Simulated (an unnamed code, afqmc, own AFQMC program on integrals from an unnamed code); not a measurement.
# AlGe: results and run times by method

AlGe has 2 atoms, and is taken here with a charge of +1 and with spin multiplicity 1. A run at the AFQMC/CISD/cc-pVDZ level (45 basis functions) finished in afqmc, on 1 thread of an Intel Xeon Platinum 8375C (Ice Lake), building on an earlier run.

Neighbour distances: Al–Ge 2.45 Å. Single points, run with the unnamed code. Settings: cc-pVTZ (77 functions); unrestricted. Hardware for each run: 1 thread of an Arm Neoverse V1.

| Method | Energy (hartree) | Correlation energy (hartree) | Wall time | Notes |
| --- | --- | --- | --- | --- |
| BLYP | −2319.20742 | – | 37 s |  |
| PBE | −2318.68053 | – | 34 s |  |
| B97M-V | −2318.67308 | – | 2.3 min |  |
| r²SCAN | −2319.08498 | – | 77 s | also forces |
| HF | −2317.03607 | – | 8.0 s |  |
| B3LYP | −2319.19637 | – | 35 s |  |
| PBE0 | −2318.75094 | – | 34 s | also forces |
| ωB97M-V | −2319.00373 | – | 80 s | also forces |
| B2PLYP | −2318.60160 | – | 38 s | 19 frozen orbitals |
| RPA@PBE | −2317.22932 | −0.23687 | 53 s | 19 frozen orbitals |

No ratio to PBE is drawn for the higher levels, because of different settings or searches for a lower state. ⟨S²⟩ of the unrestricted determinant reaches 1.07, against 0.00 for a pure spin state.

The geometry is the same as above. Single points, run with afqmc (an in-house AFQMC program). Settings: 6 correlated electrons; integrals made beforehand.

| Method | Basis | Energy (hartree) | Hardware | Notes |
| --- | --- | --- | --- | --- |
| AFQMC/CISD | 6-31G (40 functions) | −2316.67429 | 1 × NVIDIA H100 + 2 threads, AMD EPYC 7R13 (Zen 3) | phaseless, with the CISD trial state; statistical error 0.14 millihartree |
| AFQMC/CISD | cc-pVDZ (45 functions) | −2317.04385 | 1 thread, Intel Xeon Platinum 8375C (Ice Lake) | phaseless, with the CISD trial state; statistical error 0.40 millihartree |

The AFQMC/CISD/cc-pVDZ run was launched with `afqmc ham --method phaseless --trial cisd --walkers 190 --populations 1 --least-time 40 --time-step 0.005 --steps-per-block 50 --equilibration-blocks 28 --max-blocks 300 --target-error 0.00029 --factor-cut 1e-05 --seed 3349 --release-times 0.24,0.51,0.99,1.62,2.4 --release-step 0.03 --release-every 4 --taylor-order 6`.

Times are wall-clock times, each measured once on a shared host, where other jobs can slow it. The times of the unnamed code are those of a development build of December 2026. Unless noted, its times include a search for a lower state from other starts. Results belong to these settings; their convergence is not shown here.
